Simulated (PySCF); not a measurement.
# What LC-ωPBE and PBE0 cost for C3H10BN

C3H10BN (SMILES [BH3-][NH2+]CC=C) has 15 atoms, and is taken here as neutral and with spin multiplicity 1. An NMR calculation at the PBE0/pcSseg-1 level (135 basis functions) needed 26 s in PySCF, on 1 thread of an Arm Neoverse N1. Every run below took under a minute.

Neighbour distances include: C–N 1.46 Å, B–N 1.64 Å, C–C 1.32 to 1.50 Å, N–H 1.02 Å. NMR calculations, computed with PySCF 2.14.0 (with in-house routines). Settings: pcSseg-1 (135 functions); density fitting. Each one ran with 1 thread of an Arm Neoverse N1.

| Method | Mean C shielding (ppm) | Mean H shielding (ppm) | HOMO–LUMO gap (eV) | Wall time | Notes |
| --- | --- | --- | --- | --- | --- |
| LC-ωPBE | 83.6 | 28.23 | 12.70 | 29 s |  |
| PBE0 | 81.6 | 28.12 | 7.44 | 26 s | also field gradients and fields on a grid |

No ratio is drawn from the two times, since the runs differ in settings.

Each time is the wall time of a single run on a shared host, where other jobs can slow it. The results hold for the settings shown, and need not be converged.
